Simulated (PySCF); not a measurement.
# C3H3Cl4NSSi at 2 levels of theory: results, times and hardware

C3H3Cl4NSSi (SMILES Cl[Si](Cl)(Cl)Cl.c1cscn1) has 13 atoms, and is taken here as neutral and with spin multiplicity 1. An NMR calculation at the PBE0/pcSseg-1 level (227 basis functions) needed 66 s in PySCF, on 1 thread of an Intel Xeon Platinum 8488C (Sapphire Rapids). Every run below took under five minutes.

Neighbour distances include: Si–Cl 2.01 to 2.02 Å, C–S 1.72 to 1.73 Å, C–N 1.28 to 1.35 Å, C–C 1.36 Å. No bond of normal length joins SiCl4 and C3H3NS, which come within 3.14 Å. NMR calculations with field gradients, computed with PySCF 2.14.0 (with in-house routines). Settings: density fitting. Each one ran with 1 thread of an Intel Xeon Platinum 8488C (Sapphire Rapids).
- B3LYP (cc-pVDZ, 179 functions; continuum solvent, benzene): 49 s; mean C shielding 57.6 ppm, mean H shielding 23.92 ppm, HOMO–LUMO gap 6.14 eV
- PBE0 (pcSseg-1, 227 functions): 66 s; mean C shielding 42.2 ppm, mean H shielding 23.72 ppm, HOMO–LUMO gap 6.54 eV

No cost ratio is given, since the runs differ in settings.

Each time is the wall time of a single run on a shared host, where other jobs can slow it. The results hold for the settings shown, and need not be converged.
